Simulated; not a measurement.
# What r²SCAN and CCSD(T) cost for C5H6ClFO2

C5H6ClFO2 (SMILES O=C1COCC(F)(Cl)C1) has 15 atoms, and is taken here as neutral and with spin multiplicity 1. A run at the CCSD(T)/def2-SVP level (160 basis functions) needed 68 s, on 4 threads of an Arm Neoverse V1. Every run below took under five minutes.

Neighbour distances include: C–Cl 1.81 Å, C–F 1.37 Å, C–O 1.22 to 1.42 Å, C–C 1.52 to 1.53 Å. Single points, computed with an electronic-structure code. Hardware for each run: 4 threads of an Arm Neoverse V1.

| Method | Basis | Energy (hartree) | Correlation energy (hartree) | Wall time | Notes |
| --- | --- | --- | --- | --- | --- |
| MP2 | def2-TZVPP (374 functions) | −903.37798 | −1.71268 | 14 s | 13 frozen orbitals |
| CCSD(T) | def2-SVP (160 functions) | −902.43776 | −1.45245 | 68 s | 13 frozen orbitals |

No cost ratio is given, since the runs differ in settings.

Another geometry was used too. Neighbour distances include: C–Cl 1.79 Å, C–F 1.37 Å, C–O 1.20 to 1.41 Å, C–C 1.52 to 1.54 Å. Single point, run with an electronic-structure code. Settings: def2-SVP (160 functions); no search from other starts. r²SCAN-D4 took 2.7 s on 4 threads of an Arm Neoverse V1. Result: energy −903.88219 hartree.

The CCSD(T)/def2-SVP run was launched with `dft run input.yaml --threads 4 --pin off --max-ram 7830MiB --events-out events.jsonl --progress --plain --runs-dir runs`.

Times are wall-clock times, each measured once on a host shared with other jobs, which makes it rough. The times of the program are those of a development build of December 2026. Unless noted, its times include a search for a lower state from other starts. The results hold for the settings shown, and need not be converged.
